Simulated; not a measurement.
# Ta5N at 2 levels of theory: results, times and hardware

The system is a crystal of composition Ta5N. A run at the r²SCAN level (12 atoms, 10×10×2 k mesh) took 49 s, on 1 thread of an Intel Xeon Platinum 8488C (Sapphire Rapids). Every run below took under a minute.

Cell: 12 atoms, space group P4/nmm, edges of 3.226, 3.226 and 18.188 Å, angles of 90°, 15.77 Å³ per atom. Single points with forces and stress, run with an electronic-structure code. Settings: no spin polarisation. Each one ran with 1 thread of an Intel Xeon Platinum 8488C (Sapphire Rapids).
- PBE (plane waves to 420 eV with PAW; 6×6×2 mesh): 13 s; no gap, pressure 0.3 GPa, largest force 0.113 eV/Å
- r²SCAN (plane waves to 500 eV with PAW; 10×10×2 mesh): 49 s; no gap, pressure −3.2 GPa, largest force 0.240 eV/Å

No cost ratio is given, since the runs differ in settings.

The r²SCAN run was launched with `dft run input.yaml --threads 1 --pin off --max-ram 2560MiB --backend cpu --events-out ev --progress --plain --runs-dir out`.

Times are wall-clock times, each measured once on a shared host, where other jobs can slow it. The times of the program are those of a development build of December 2026. The results hold for the settings shown, and need not be converged.
